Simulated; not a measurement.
# ScSi2 at 2 levels of theory: results, times and hardware

The system is a crystal of composition ScSi2. A run at the r²SCAN level (6 atoms, 5×5×5 k mesh) needed 6.8 s, on 1 thread of an Arm Neoverse V2. Every run below took under a minute.

Starting cell: 6 atoms, space group I4_1/amd, edges of 4.440 Å, angles of 125.1°, 125.1° and 81.4°, 9.40 Å³ per atom. Relaxation of cell and atoms, run with an electronic-structure code. Settings: plane waves to 420 eV with PAW; a 6×6×6 k mesh; no spin polarisation. PBE took 21 s on 1 thread of an Intel Xeon Platinum 8488C (Sapphire Rapids). Result: relaxed volume 16.09 Å³/atom, no gap.

Another cell: 6 atoms, space group I4_1/amd, edges of 3.903, 3.903 and 7.127 Å, angles of 74.1°, 74.1° and 90°, 16.68 Å³ per atom. Single point with forces and stress, run with an electronic-structure code. Settings: plane waves to 500 eV with PAW; a 5×5×5 k mesh; no spin polarisation. r²SCAN took 6.8 s on 1 thread of an Arm Neoverse V2. Result: no gap, pressure 5.8 GPa, largest force 1.935 eV/Å.

The forces show that the atoms are well away from equilibrium.

The r²SCAN run was launched with `dft run input.yaml --threads 1 --pin off --max-ram 2560MiB --backend cpu --events-out ev --progress --plain --runs-dir out`.

Times are wall-clock times, each measured once on a shared host, where other jobs can slow it. The program was a development build of December 2026, and later builds may differ in speed. The results hold for the settings shown, and need not be converged.
